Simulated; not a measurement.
The cost of calculations on MnNF4

MnNF4 has 6 atoms, and is taken here with a charge of −1 and with spin multiplicity 2. A run at the PBE0-D4/def2-TZVPD level (245 basis functions) finished in 5.5 s, on 4 threads of an Intel Xeon 6975P-C (Granite Rapids), building on an earlier run. Every run below took under ten seconds.

Neighbour distances: Mn–F 1.89 Å, Mn–N 1.48 Å. Single points, computed with an electronic-structure code. Settings: def2-TZVPD (245 functions); unrestricted; no search from other starts; started from an earlier run. Each run used 4 threads of an Intel Xeon 6975P-C (Granite Rapids).

Method     Energy (hartree)  Wall time
PBE-D4     −1604.88352       2.5 s
r²SCAN-D4  −1605.30602       4.9 s
PBE0-D4    −1604.78602       5.5 s

No ratio to PBE-D4 is drawn for r²SCAN-D4 or PBE0-D4, because of a start from an earlier run. ⟨S²⟩ of the unrestricted determinant reaches 1.14, against 0.75 for a pure spin state.

The PBE0-D4 run was launched with:
    dft run in.yaml --threads 4 --pin off --events-out ev --progress --plain --max-ram 3916MiB

Times are wall-clock times, each measured once on a host shared with other jobs, which makes it rough. The program was a development build of December 2026, and later builds may differ in speed. The results hold for the settings shown, and need not be converged.
